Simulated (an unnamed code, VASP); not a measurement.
# What r²SCAN cost for SnICl

The system is a crystal of composition SnICl. A relaxation of cell and atoms at the r²SCAN+rVV10 level (6 atoms, 6×6×6 k mesh) needed 2.3 min in the unnamed code, on 2 threads of an Intel Xeon 6975P-C (Granite Rapids).

Starting cell: 6 atoms, space group R-3m, edges of 12.781 Å, angles of 19.7°, 34.64 Å³ per atom. Relaxation of cell and atoms, computed with the unnamed code. Settings: plane waves to 500 eV with PAW; a 6×6×6 k mesh; no spin polarisation. r²SCAN+rVV10 took 2.3 min on 2 threads of an Intel Xeon 6975P-C (Granite Rapids). Result: relaxed volume 34.55 Å³/atom, gap 2.38 eV.

The cell is the same as at the start above. Single point with forces and stress, computed with VASP 6.6.1. Settings: plane waves to 520 eV with PAW (Cl, I, Sn_d); a 6×6×6 k mesh; no spin polarisation; PBEsol. Result: gap 2.13 eV, pressure 0.0 GPa, largest force 0.006 eV/Å.

The r²SCAN+rVV10 run was launched with `dft run input.yaml --threads 2 --pin off --max-ram 2211MiB --backend cpu --events-out ev --progress --plain --runs-dir out`.

Each time is the wall time of a single run on a host shared with other jobs, which makes it rough. The unnamed code was a development build of December 2026, and later builds may differ in speed. Gaps are read on the k mesh, which can miss the band edges. Results belong to these settings; their convergence is not shown here.
